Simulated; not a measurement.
CoNiO2: results and run times by method

The system is a crystal of composition CoNiO2. A run at the r²SCAN level (16 atoms, 4×4×4 k mesh) needed 4.4 min, on 4 threads of an Intel Xeon at 2.5 GHz (Skylake/Cascade Lake). Every run below took under five minutes.

Cell: 16 atoms, space group C2/m, edges of 5.174, 5.174 and 5.975 Å, angles of 90°, 106.8° and 99.6°, 9.43 Å³ per atom. Single points with forces, stress and populations, computed with an electronic-structure code. Settings: a 4×4×4 k mesh; spin-polarised.

Method    Basis        Gap (eV)  Pressure (GPa)  Largest force (eV/Å)  Net moment (μB)  Wall time  Hardware                                                 Notes
PBE       PAW, 420 eV  none      2.7             0.247                 19.16            2.5 min    4 threads, Intel Xeon at 2.5 GHz (Skylake/Cascade Lake)
PBEsol+U  PAW, 420 eV  1.54      0.6             0.395                 20.00            35 s       4 threads, Intel Xeon 6975P-C (Granite Rapids)           U = 3.32 eV on Co, 6.2 eV on Ni
r²SCAN    PAW, 500 eV  0.78      −0.6            –                     20.00            4.4 min    4 threads, Intel Xeon at 2.5 GHz (Skylake/Cascade Lake)

No ratio to PBE is drawn for r²SCAN, since the runs differ in settings.

The r²SCAN run was launched with:
    dft run input.yaml --threads 4 --pin off --max-ram 10240MiB --backend cpu --events-out ev --progress --plain --runs-dir out

Each time is the wall time of a single run on a host shared with other jobs, which makes it rough. The times of the program are those of a development build of December 2026. Gaps are read on the k mesh, which can miss the band edges. Some runs may not have reached the lowest state. The results hold for the settings shown, and need not be converged.
